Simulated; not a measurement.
# What PBEsol and HSE06 cost for Mg23GeF48

The system is a supercell of composition Mg23GeF48. A run at the HSE06 level (72 atoms, 1×1×1 shifted k mesh) finished in 13 s, on one NVIDIA GB200 GPU and 8 threads of an Arm Neoverse V2. Every run below took under a minute.

Cell: 72 atoms, edges of 9.277, 9.277 and 9.187 Å, angles of 90°, 10.98 Å³ per atom. Single point with forces, populations and analysis of states, computed with an electronic-structure code. Settings: plane waves to 420 eV with PAW; a 1×1×1 shifted k mesh; no spin polarisation; symmetry off. HSE06 took 13 s on one NVIDIA GB200 GPU and 8 threads of an Arm Neoverse V2. Result: gap 6.53 eV, largest force 0.110 eV/Å.

Starting cell: 72 atoms, edges of 9.277, 9.277 and 9.187 Å, angles of 90°, 10.98 Å³ per atom. Its atoms' positions may differ from those above. Relaxation of the atoms, run with an electronic-structure code. Further output: populations. Settings: plane waves to 420 eV with PAW; a 1×1×1 shifted k mesh; no spin polarisation; symmetry off. PBEsol took 3.2 s on one NVIDIA GB200 GPU and 8 threads of an Arm Neoverse V2. Result: gap 5.10 eV.

The HSE06 run was launched with `dft run in.yaml --threads 8 --pin off --max-ram 118750MiB --runs-dir r --events-out ev --progress --plain --backend cuda --devices 0, --max-vram 170GiB`.

Times are wall-clock times, each measured once on a host shared with other jobs, which makes it rough. Other jobs may have used the GPU too. The times of the program are those of a development build of December 2026. Gaps lie between the cell's highest filled and lowest empty level on the k mesh. The results hold for the settings shown, and need not be converged.
